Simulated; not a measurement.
# C2H8MnN2O4S2 at 9 levels of theory: results, times and hardware

C2H8MnN2O4S2 has 19 atoms, and is taken here with a charge of +1 and with spin multiplicity 3, which need not be its ground state. A run at the CCSD(T)/def2-SVP level (219 basis functions) needed 20 s, on one NVIDIA H100 GPU and 2 threads of an AMD EPYC 7R13 (Zen 3), building on an earlier run.

Neighbour distances include: Mn–O 2.01 to 2.09 Å, Mn–N 1.84 to 1.85 Å, C–S 1.58 Å, C–N 1.22 Å. Single points, run with an electronic-structure code. Settings: unrestricted; no search from other starts. Each one ran with one NVIDIA H100 GPU and 2 threads of an AMD EPYC 7R13 (Zen 3).

| Method | Basis | Energy (hartree) | Correlation energy (hartree) | Wall time | Notes |
| --- | --- | --- | --- | --- | --- |
| PBE-D4 | def2-TZVP (415 functions) | −2437.85994 | – | 7.5 s | density fitting; started from an earlier run; also forces |
| r²SCAN-D4 | def2-TZVP (415 functions) | −2438.62983 | – | 8.5 s | density fitting; started from an earlier run |
| HF | 6-31G (141 functions) | −2432.99302 | – | 4.6 s |  |
| B3LYP-D4 | 6-31G (141 functions) | −2438.40328 | – | 3.7 s |  |
| PBE0-D4 | def2-TZVP (415 functions) | −2437.89003 | – | 7.0 s | density fitting; started from an earlier run |
| MP2 | def2-TZVP (415 functions) | −2436.09802 | −2.46206 | 7.5 s | 23 frozen orbitals; started from an earlier run |
| RPA@PBE | def2-TZVP (415 functions) | −2437.27129 | −3.91937 | 5.5 s | 23 frozen orbitals; started from an earlier run |
| CCSD(T) | def2-SVP (219 functions) | −2434.70902 | −2.08495 | 20 s | 23 frozen orbitals; started from an earlier run |

No ratio to PBE-D4/def2-TZVP is drawn for the higher levels, since the runs differ in settings. ⟨S²⟩ of the unrestricted determinant reaches 2.48, against 2.00 for a pure spin state.

Another geometry was used too. Neighbour distances include: Mn–O 1.93 to 2.01 Å, Mn–N 1.77 Å, C–S 1.52 Å, C–N 1.17 Å. The geometry need not be a minimum. Single point, computed with an electronic-structure code. Settings: def2-mTZVPP (309 functions); unrestricted; no search from other starts; scalar-relativistic. B2GP-PLYP (23 frozen orbitals) took 7.5 s on one NVIDIA H100 GPU and 2 threads of an AMD EPYC 7R13 (Zen 3). Result: energy −2446.12453 hartree.

The CCSD(T)/def2-SVP run was launched with `dft run in.yaml --threads 2 --pin off --events-out ev --progress --plain --max-ram 22528MiB --backend cuda --devices 0, --max-vram 18GiB`.

Times are wall-clock times, each measured once on a shared host, where other jobs can slow it. Other jobs may have used the GPU too. The times of the program are those of a development build of December 2026. The results hold for the settings shown, and need not be converged.
